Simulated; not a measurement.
# What PBE and r²SCAN cost for Rb3Sc2N3

The system is a periodic cell of composition Rb3Sc2N3. A run at the r²SCAN level (8 atoms, 8×8×2 k mesh) finished in 3.5 min, on 1 thread of an Arm Neoverse N1. Every run below took under ten minutes.

Cell: 8 atoms, edges of 4.275, 4.275 and 14.637 Å, angles of 90.3°, 90.8° and 90°, 33.44 Å³ per atom. Single points with forces and stress, run with an electronic-structure code. Settings: an 8×8×2 k mesh; no spin polarisation. Each one ran with 1 thread of an Arm Neoverse N1.
- PBE (plane waves to 420 eV with PAW; also bands on a path, DOS, Bader charges, populations and fields on a grid): 8.1 min; no gap, pressure 0.0 GPa, largest force 0.009 eV/Å
- r²SCAN (plane waves to 500 eV with PAW): 3.5 min; no gap, pressure −0.5 GPa, largest force 0.114 eV/Å

No cost ratio is given, since the runs differ in settings.

The r²SCAN run was launched with `dft run input.yaml --threads 1 --pin off --max-ram 2560MiB --backend cpu --events-out ev --progress --plain --runs-dir out`.

Each time is the wall time of a single run on a host shared with other jobs, which makes it rough. The program was a development build of December 2026, and later builds may differ in speed. Results belong to these settings; their convergence is not shown here.
